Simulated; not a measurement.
Hf3 at 8 levels of theory: results, times and hardware

Hf3 has 3 atoms, and is taken here with a charge of +1 and with spin multiplicity 4, which need not be its ground state. A run at the RPA@PBE/def2-TZVP level (120 basis functions) finished in 7.5 s, on 4 threads of an Arm Neoverse V1, building on an earlier run.

Neighbour distances: Hf–Hf 2.68 to 2.83 Å. Single points, run with an electronic-structure code. Settings: def2-TZVP (120 functions); unrestricted; core potential; started from an earlier run. Each run used 4 threads of an Arm Neoverse V1.

Method     Energy (hartree)  Correlation energy (hartree)  Wall time  Notes
LDA        −143.25545        –                             15 s       no search from other starts
PBE-D4     −143.66423        –                             9.0 s      no search from other starts
B97M-V     −143.57715        –                             47 s       no search from other starts
r²SCAN-D4  −143.63464        –                             24 s       no search from other starts
B3LYP-D4   −143.62077        –                             12 s       no search from other starts
PBE0-D4    −143.53564        –                             38 s
ωB97M-V    −143.29235        –                             73 s       no search from other starts
RPA@PBE    −143.07817        −1.20991                      7.5 s      no frozen orbitals; no search from other starts

No ratio to PBE-D4 is drawn for the higher levels, because of different settings or a start from an earlier run. ⟨S²⟩ of the unrestricted determinant reaches 3.94, against 3.75 for a pure spin state.

The RPA@PBE run was launched with:
    dft run in.yaml --threads 4 --pin off --events-out ev --progress --plain --max-ram 3916MiB

Times are wall-clock times, each measured once on a host shared with other jobs, which makes it rough. The program was a development build of December 2026, and later builds may differ in speed. Unless noted, its times include a search for a lower state from other starts. The results hold for the settings shown, and need not be converged.
